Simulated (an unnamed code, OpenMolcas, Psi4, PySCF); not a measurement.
# Timings for CF2O: PBE, CCSD(T) and more

CF2O has 4 atoms, and is taken here with a charge of −1 and with spin multiplicity 2. A run at the CCSD(T)/aug-cc-pVDZ level (92 basis functions) took 59 s in the unnamed code, on 1 thread of an Arm Neoverse V1.

Neighbour distances: C–F 1.31 Å, C–O 1.17 Å. Single points, computed with the unnamed code. Settings: unrestricted.

| Method | Basis | Energy (hartree) | Correlation energy (hartree) | Wall time | Hardware | Notes |
| --- | --- | --- | --- | --- | --- | --- |
| PBE | aug-cc-pVDZ (92 functions) | −312.72322 | – | 56 s | 1 thread, Arm Neoverse V1 |  |
| SVWN5 | aug-cc-pVDZ (92 functions) | −310.90135 | – | 18 s | 1 thread, Arm Neoverse V1 |  |
| r²SCAN | aug-cc-pVDZ (92 functions) | −312.88137 | – | 2.9 min | 1 thread, Arm Neoverse V1 |  |
| HF | aug-cc-pVDZ (92 functions) | −311.59226 | – | 14 s | 1 thread, Arm Neoverse V1 |  |
| B3LYP | aug-cc-pVDZ (92 functions) | −313.01962 | – | 82 s | 1 thread, Arm Neoverse V1 |  |
| HSE06 | aug-cc-pVDZ (92 functions) | −312.69936 | – | 83 s | 1 thread, Arm Neoverse V1 |  |
| PBE0 | aug-cc-pVDZ (92 functions) | −312.71132 | – | 77 s | 1 thread, Arm Neoverse V1 |  |
| B2PLYP | aug-cc-pVDZ (92 functions) | −312.79174 | – | 20 s | 1 thread, Arm Neoverse V1 | 4 frozen orbitals |
| MP2 | aug-cc-pVDZ (92 functions) | −312.32651 | −0.73425 | 17 s | 1 thread, Arm Neoverse V1 | 4 frozen orbitals |
| RPA@PBE | aug-cc-pVDZ (92 functions) | −312.62460 | −1.08062 | 75 s | 1 thread, Arm Neoverse V1 | 4 frozen orbitals |
| CCSD(T) | aug-cc-pVDZ (92 functions) | −312.35400 | −0.76174 | 59 s | 1 thread, Arm Neoverse V1 | 4 frozen orbitals |
| CCSDT | STO-3G (20 functions) | −307.13237 | −0.10638 | 1.9 s | 1 thread, Arm Neoverse V2 | 4 frozen orbitals |
| CCSDT(Q) | STO-3G (20 functions) | −307.13237 | −0.10637 | 6.3 s | 1 thread, Arm Neoverse V2 | 4 frozen orbitals |
| full CI | STO-3G (20 functions) | −307.13234 | – | 1.7 s | 1 thread, Arm Neoverse V2 | 4 frozen orbitals |

No ratio to PBE/aug-cc-pVDZ is drawn for the higher levels, because of different hardware or settings or searches for a lower state. The highest filled level lies above zero in at least one run, where the extra charge is then held only by the finite basis. MP2/aug-cc-pVDZ gives 96 % of the correlation energy of CCSD(T)/aug-cc-pVDZ.

The geometry is the same as above. Single points, computed with Psi4 1.11. Settings: aug-cc-pVDZ (92 functions); unrestricted.

| Method | Energy (hartree) | Correlation energy (hartree) | Notes |
| --- | --- | --- | --- |
| SVWN5 | −310.90135 | – | also forces |
| r²SCAN | −312.88137 | – | also forces |
| HF | −311.55101 | – | also forces |
| PBE0 | −312.71132 | – | also forces |
| MP2 | −312.27184 | −0.72083 | 4 frozen orbitals |
| MP3 | −312.27168 | −0.72067 | 4 frozen orbitals |
| CCSD | −312.28075 | −0.72974 | 4 frozen orbitals |

The highest filled level lies above zero in at least one run, where the extra charge is then held only by the finite basis. MP2 gives 99 % of the correlation energy of CCSD.

The geometry is the same as above. Single points, run with PySCF 2.14.0. Settings: aug-cc-pVDZ (92 functions); unrestricted.

| Method | Energy (hartree) | Correlation energy (hartree) | Notes |
| --- | --- | --- | --- |
| PBE | −312.72322 | – |  |
| TPSS | −313.04745 | – |  |
| PBE0 | −312.71132 | – |  |
| B2PLYP | −312.79174 | – | 4 frozen orbitals |
| CCSD(T) | −312.35400 | −0.76174 | 4 frozen orbitals |

The highest filled level lies above zero in at least one run, where the extra charge is then held only by the finite basis.

The geometry is the same as above. Single points, run with OpenMolcas 26.06. Settings: aug-cc-pVDZ (92 functions); unrestricted. Each run used 1 thread of an Arm Neoverse V1.

| Method | Energy (hartree) |
| --- | --- |
| PBE | −312.72322 |
| r²SCAN | −312.88136 |
| HF | −311.59226 |
| B3LYP | −313.01962 |

The highest filled level lies above zero in at least one run, where the extra charge is then held only by the finite basis.

The CCSD(T)/aug-cc-pVDZ (unnamed code) run was launched with `dft run molecule.yaml --threads 1 --pin off --max-ram 3480MiB --events-out events.jsonl --progress --plain --runs-dir runs`.

Each time is the wall time of a single run on a shared host, where other jobs can slow it. The unnamed code was a development build of December 2026, and later builds may differ in speed. Unless noted, its times include a search for a lower state from other starts. Results belong to these settings; their convergence is not shown here.
